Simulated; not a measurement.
# C4H10ClO2Sb: results and run times by method

C4H10ClO2Sb has 18 atoms, and is taken here as neutral and with spin multiplicity 1. A run at the CCSD(T)/def2-SVP level (163 basis functions) took 44 s, on 8 threads of an Intel Xeon Platinum 8488C (Sapphire Rapids).

Neighbour distances include: Sb–Cl 2.41 Å, Sb–O 1.97 Å, C–O 1.41 Å, C–C 1.51 Å. Single points, computed with an electronic-structure code. Settings: core potential. Hardware for each run: 8 threads of an Intel Xeon Platinum 8488C (Sapphire Rapids).

| Method | Basis | Energy (hartree) | Dipole (D) | Wall time | Notes |
| --- | --- | --- | --- | --- | --- |
| LDA | def2-TZVPP | −1005.14548 | 1.14 | 2.8 s | also forces |
| PBE-D4 | def2-TZVPP | −1009.00774 | 1.15 | 3.2 s | also forces |
| B97M-V | def2-TZVPP | −1009.40271 | 1.19 | 11 s | also forces |
| r²SCAN-D4 | def2-TZVPP | −1009.45750 | 1.18 | 5.2 s | also forces |
| B3LYP-D4 | def2-TZVPP | −1009.69275 | 1.18 | 7.8 s | also forces |
| PBE0-D4 | def2-TZVPP | −1009.07047 | 1.17 | 7.9 s | also forces |
| ωB97M-V | def2-TZVPP | −1009.36505 | 1.17 | 14 s | also forces |
| B2PLYP | def2-TZVPP | −1008.97279 | – | 9.9 s |  |
| MP2 | def2-TZVPP | −1007.69062 | – | 8.0 s |  |
| CCSD(T) | def2-SVP (163 functions) | −1006.75027 | – | 44 s |  |

At the same numerical settings on the same kind of machine, r²SCAN-D4/def2-TZVPP took about 1.6 times as long as PBE-D4/def2-TZVPP, and ωB97M-V/def2-TZVPP about 4.4 times. No ratio to PBE-D4/def2-TZVPP is drawn for B2PLYP/def2-TZVPP, MP2/def2-TZVPP or CCSD(T)/def2-SVP, since the runs differ in settings.

The CCSD(T)/def2-SVP run was launched with `dft run input.yaml --threads 8 --pin off --max-ram 18432MiB --backend cpu --events-out ev --progress --plain --runs-dir out`.

Times are wall-clock times, each measured once on a shared host, where other jobs can slow it. The program was a development build of December 2026, and later builds may differ in speed. Unless noted, its times include a search for a lower state from other starts. The results hold for the settings shown, and need not be converged.
